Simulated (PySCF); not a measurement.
# Timings for C5H13O2P: BLYP, M06-2X and more

C5H13O2P (SMILES CCC(C)P(C)(=O)O) has 21 atoms, and is taken here as neutral and with spin multiplicity 1. A run at the M06-2X/ma-def2-SVP level (213 basis functions) took 65 s in PySCF, on 1 thread of an Arm Neoverse N1.

Neighbour distances include: P–O 1.47 to 1.62 Å, C–P 1.83 to 1.85 Å, C–C 1.52 to 1.53 Å, O–H 0.96 Å. Single points, computed with PySCF 2.14.0 (with in-house routines). Settings: density fitting. Hardware for each run: 1 thread of an Arm Neoverse N1.

| Method | Basis | Energy (hartree) | HOMO–LUMO gap (eV) | Dipole (D) | Wall time |
| --- | --- | --- | --- | --- | --- |
| BLYP-D3(BJ) | pcseg-1 (181 functions) | −690.02550 | 6.25 | 2.51 | 74 s |
| B97-2 | pcseg-1 (181 functions) | −690.03042 | 8.43 | 2.69 | 15 s |
| M06-2X | ma-def2-SVP (213 functions) | −689.68191 | 9.33 | 2.88 | 65 s |

No ratio to BLYP-D3(BJ)/pcseg-1 is drawn for B97-2/pcseg-1 or M06-2X/ma-def2-SVP, since the runs differ in settings.

Each time is the wall time of a single run on a shared host, where other jobs can slow it. Results belong to these settings; their convergence is not shown here.
